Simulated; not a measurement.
# The cost of calculations on CaSn2Se3

The system is a crystal of composition CaSn2Se3. A run at the r²SCAN level (6 atoms, 8×8×8 k mesh) needed 28 s, on 2 threads of an Arm Neoverse V2. Every run below took under a minute.

Cell: 6 atoms, space group I4/mmm, edges of 9.518 Å, angles of 154.3°, 154.3° and 36.7°, 27.07 Å³ per atom. Single points with forces, stress and bands on a path, computed with an electronic-structure code. Settings: an 8×8×8 k mesh; no spin polarisation. Each run used 2 threads of an Arm Neoverse V2.

| Method | Basis | Gap (eV) | Pressure (GPa) | Wall time |
| --- | --- | --- | --- | --- |
| PBE | PAW, 420 eV | 0.39 | 0.9 | 14 s |
| r²SCAN | PAW, 500 eV | 0.51 | 0.0 | 28 s |

No cost ratio is given, since the runs differ in settings.

The r²SCAN run was launched with `dft run input.yaml --threads 2 --pin off --max-ram 3686MiB --backend cpu --events-out ev --progress --plain --runs-dir out`.

Each time is the wall time of a single run on a shared host, where other jobs can slow it. The times of the program are those of a development build of December 2026. Gaps are read on the k mesh, which can miss the band edges. The results hold for the settings shown, and need not be converged.
